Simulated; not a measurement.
# Timings for ScTaOs2: PBE and r²SCAN

The system is a crystal of composition ScTaOs2. A relaxation of cell and atoms at the r²SCAN level (4 atoms, 12×12×12 k mesh) needed 35 s, on 1 thread of an Intel Xeon 6975P-C (Granite Rapids). Every run below took under a minute.

Starting cell: 4 atoms, space group Fm-3m, edges of 4.503 Å, angles of 60°, 16.14 Å³ per atom. Relaxations of cell and atoms, run with an electronic-structure code. Settings: a 12×12×12 k mesh; no spin polarisation. Each run used 1 thread of an Intel Xeon 6975P-C (Granite Rapids).

| Method | Basis | Relaxed volume (Å³/atom) | Gap (eV) | Wall time |
| --- | --- | --- | --- | --- |
| PBE | PAW, 420 eV | 16.28 | none | 17 s |
| r²SCAN | PAW, 500 eV | 16.06 | none | 35 s |

No cost ratio is given, since the runs differ in settings.

The r²SCAN run was launched with `dft run input.yaml --threads 1 --pin off --max-ram 2560MiB --backend cpu --events-out ev --progress --plain --runs-dir out`.

Times are wall-clock times, each measured once on a host shared with other jobs, which makes it rough. The program was a development build of December 2026, and later builds may differ in speed. The results hold for the settings shown, and need not be converged.
